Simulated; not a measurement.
# The cost of calculations on C5H5NSi

C5H5NSi (SMILES C=C1C=C(C#N)[SiH2]1) has 12 atoms, and is taken here as neutral and with spin multiplicity 1. A run at the CCSD(T)/def2-SVP level (127 basis functions) took 23 s, on 2 threads of an Arm Neoverse V2. Every run below took under a minute.

Neighbour distances include: Si–C 1.89 Å, C–N 1.16 Å, C–C 1.34 to 1.47 Å, Si–H 1.49 Å. Single points, run with an electronic-structure code. Each one ran with 2 threads of an Arm Neoverse V2.
- MP2 (def2-TZVPP, 298 functions; 11 frozen orbitals): 11 s; energy −536.73838 hartree, correlation energy −1.07334 hartree
- CCSD(T) (def2-SVP, 127 functions; 11 frozen orbitals): 23 s; energy −536.25568 hartree, correlation energy −0.97149 hartree

No cost ratio is given, since the runs differ in settings.

Another geometry was used too. Neighbour distances include: Si–C 1.91 to 1.92 Å, C–N 1.15 Å, C–C 1.33 to 1.46 Å, Si–H 1.46 Å. Single point, computed with an electronic-structure code. Settings: def2-SVP (127 functions); no search from other starts. r²SCAN-D4 took 2.8 s on 2 threads of an Arm Neoverse V2. Result: energy −537.25207 hartree.

The CCSD(T)/def2-SVP run was launched with `dft run input.yaml --threads 2 --pin off --max-ram 4350MiB --events-out events.jsonl --progress --plain --runs-dir runs`.

Times are wall-clock times, each measured once on a shared host, where other jobs can slow it. The times of the program are those of a development build of December 2026. Unless noted, its times include a search for a lower state from other starts. Results belong to these settings; their convergence is not shown here.
